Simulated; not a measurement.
Zn7Ga9N9O7: results and run times by method

The system is a periodic cell of composition Zn7Ga9N9O7. A run at the HSE06 level (96 atoms, 1×1×1 k mesh) took 51 s, on one NVIDIA GB300 GPU and 8 threads of an Arm Neoverse V2. Every run below took under a minute.

Cell: 96 atoms, space group P1, edges of 9.582, 11.166 and 10.471 Å, angles of 90°, 11.67 Å³ per atom. Single point with forces, populations and analysis of states, computed with an electronic-structure code. Settings: plane waves to 420 eV with PAW; a 1×1×1 k mesh; no spin polarisation. HSE06 took 51 s on one NVIDIA GB300 GPU and 8 threads of an Arm Neoverse V2. Result: gap 1.47 eV, largest force 0.463 eV/Å.

Starting cell: 96 atoms, space group P1, edges of 9.611, 11.097 and 10.397 Å, angles of 90°, 11.55 Å³ per atom. Relaxation of the atoms and part of the cell, run with an electronic-structure code. Further output: populations. Settings: plane waves to 420 eV with PAW; a 1×1×1 shifted k mesh; no spin polarisation. PBEsol took 13 s on one NVIDIA GB300 GPU and 8 threads of an Arm Neoverse V2. Result: relaxed volume 11.67 Å³/atom, gap 2.26 eV.

Times are wall-clock times, each measured once on a shared host, where other jobs can slow it. Other jobs may have used the GPU too. The times of the program are those of a development build of December 2026. Gaps are read on the k mesh, which can miss the band edges. Results belong to these settings; their convergence is not shown here.
